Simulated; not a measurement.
How long does B2GP-PLYP take for C3H5NO?

C3H5NO has 10 atoms, and is taken here with a charge of −1 and with spin multiplicity 2. A run at the B2GP-PLYP/def2-TZVPD level (233 basis functions) needed 59 s, on 2 threads of an Intel Xeon 6975P-C (Granite Rapids). Every run below took under a minute.

Neighbour distances include: C–O 1.20 Å, C–N 1.26 Å, C–C 1.49 to 1.52 Å, N–H 1.03 Å. Single point with forces, run with an electronic-structure code. Settings: def2-TZVPD (233 functions); unrestricted. B2GP-PLYP (5 frozen orbitals) took 59 s on 2 threads of an Intel Xeon 6975P-C (Granite Rapids). Result: energy −247.13065 hartree.

Another geometry was used too. Neighbour distances include: C–O 1.13 Å, C–N 1.20 Å, C–C 1.56 to 1.59 Å, N–H 1.23 Å. The geometry need not be a minimum. Single point, run with an electronic-structure code. Settings: 6-31G* (80 functions); unrestricted. PBE0-DH (5 frozen orbitals) took 2.9 s on 2 threads of an Intel Xeon 6975P-C (Granite Rapids). Result: energy −246.82259 hartree.

The B2GP-PLYP/def2-TZVPD run was launched with:
    dft run in.yaml --threads 2 --pin off --events-out ev --progress --plain --max-ram 4352MiB

Each time is the wall time of a single run on a host shared with other jobs, which makes it rough. The program was a development build of December 2026, and later builds may differ in speed. Unless noted, its times include a search for a lower state from other starts. The results hold for the settings shown, and need not be converged.
